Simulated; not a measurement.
# Timings for CH7NOSi2: r²SCAN, B2GP-PLYP and more

CH7NOSi2 has 12 atoms, and is taken here with a charge of −1 and with spin multiplicity 2. A run at the B2GP-PLYP/def2-TZVPD level (263 basis functions) finished in 39 s, on 4 threads of an Intel Xeon at 2.8 GHz. Every run below took under a minute.

Neighbour distances include: Si–Si 2.34 Å, Si–O 1.65 Å, Si–N 1.73 Å, C–N 1.26 Å. Single points, run with an electronic-structure code. Settings: unrestricted. Each run used 4 threads of an Intel Xeon at 2.8 GHz.

| Method | Basis | Energy (hartree) | Wall time | Notes |
| --- | --- | --- | --- | --- |
| r²SCAN-D3(BJ)-ATM | pcseg-2 (256 functions) | −751.24196 | 29 s | also forces |
| PBE0-D4 | 6-31G (67 functions) | −750.64357 | 1.7 s |  |
| B2GP-PLYP | def2-TZVPD (263 functions) | −750.88333 | 39 s | 13 frozen orbitals; density fitting; also forces |

No ratio to r²SCAN-D3(BJ)-ATM/pcseg-2 is drawn for PBE0-D4/6-31G or B2GP-PLYP/def2-TZVPD, since the runs differ in settings.

The B2GP-PLYP/def2-TZVPD run was launched with `dft run in.yaml --threads 4 --pin off --events-out ev --progress --plain --max-ram 10444MiB`.

Each time is the wall time of a single run on a shared host, where other jobs can slow it. The program was a development build of December 2026, and later builds may differ in speed. Unless noted, its times include a search for a lower state from other starts. The results hold for the settings shown, and need not be converged.
